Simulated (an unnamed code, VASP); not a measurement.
# PdAl2: PBE and r²SCAN

The system is a crystal of composition PdAl2. A relaxation of cell and atoms at the r²SCAN level (6 atoms, 10×10×10 k mesh) finished in 3.1 min in the unnamed code, on 1 thread of an Arm Neoverse V2.

Starting cell: 6 atoms, space group I4/mcm, edges of 5.010 Å, angles of 105.8°, 105.8° and 117.1°, 15.92 Å³ per atom. Relaxation of cell and atoms, computed with the unnamed code. Settings: plane waves to 500 eV with PAW; a 10×10×10 k mesh; no spin polarisation. r²SCAN took 3.1 min on 1 thread of an Arm Neoverse V2. Result: relaxed volume 15.93 Å³/atom, no gap.

Starting cell: 6 atoms, space group C2/c, edges of 5.000, 5.000 and 5.376 Å, angles of 121.2°, 121.2° and 75.7°, 16.38 Å³ per atom. Relaxation of cell and atoms, run with VASP 6.6.1. Settings: plane waves to 500 eV with PAW (Al, Pd); a 10×10×10 k mesh; no spin polarisation; PBE. Result: relaxed volume 16.33 Å³/atom, no gap.

The r²SCAN run was launched with `dft run input.yaml --threads 1 --pin off --max-ram 2560MiB --backend cpu --events-out ev --progress --plain --runs-dir out`.

Times are wall-clock times, each measured once on a host shared with other jobs, which makes it rough. The unnamed code was a development build of December 2026, and later builds may differ in speed. Results belong to these settings; their convergence is not shown here.
